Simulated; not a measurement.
# CH3AlF2O2 at 2 levels of theory: results, times and hardware

CH3AlF2O2 has 9 atoms, and is taken here as neutral and with spin multiplicity 1. A run at the r²SCAN-D4/def2-SVP level (103 basis functions) needed 1.6 s, on 2 threads of an Arm Neoverse V2.

Neighbour distances include: Al–F 1.65 Å, Al–O 1.77 to 2.02 Å, Al–C 2.35 Å, C–F 1.37 Å. Single points, computed with an electronic-structure code. Each run used 2 threads of an Arm Neoverse V2.

| Method | Basis | Energy (hartree) | Wall time | Notes |
| --- | --- | --- | --- | --- |
| r²SCAN-D4 | def2-SVP (103 functions) | −632.03108 | 1.6 s | no search from other starts |
| HF | STO-3G (37 functions) | −622.03865 | 0.14 s |  |

No cost ratio is given, since the runs differ in settings.

The r²SCAN-D4/def2-SVP run was launched with `dft run input.yaml --threads 2 --pin off --max-ram 4350MiB --events-out events.jsonl --progress --plain --runs-dir runs`.

Times are wall-clock times, each measured once on a host shared with other jobs, which makes it rough. The times of the program are those of a development build of December 2026. Unless noted, its times include a search for a lower state from other starts. Results belong to these settings; their convergence is not shown here.
